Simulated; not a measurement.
C8H22P2Pt at 3 levels of theory: results, times and hardware

C8H22P2Pt has 33 atoms, and is taken here with a charge of −1 and with spin multiplicity 2. A run at the PBE0-D4/def2-SVP level (290 basis functions) took 24 s, on 6 threads of an Intel Xeon at 2.7 GHz. Every run below took under a minute.

Neighbour distances include: Pt–P 2.31 Å, Pt–C 2.11 Å, C–P 1.84 to 1.88 Å, C–C 1.53 Å. Single points, computed with an electronic-structure code. Settings: def2-SVP (290 functions); unrestricted; no search from other starts; core potential. Each run used 6 threads of an Intel Xeon at 2.7 GHz.

Method     Energy (hartree)  Wall time  Notes
PBE-D4     −1119.05299       11 s       started from an earlier run
r²SCAN-D4  −1119.55789       18 s       started from an earlier run
PBE0-D4    −1119.12045       24 s

No ratio to PBE-D4 is drawn for r²SCAN-D4 or PBE0-D4, because of different settings or a start from an earlier run. The highest filled level lies above zero in at least one run, where the extra charge is then held only by the finite basis.

The PBE0-D4 run was launched with:
    dft run in.yaml --threads 6 --pin off --events-out ev --progress --plain --max-ram 7833MiB

Times are wall-clock times, each measured once on a host shared with other jobs, which makes it rough. The times of the program are those of a development build of December 2026. Results belong to these settings; their convergence is not shown here.
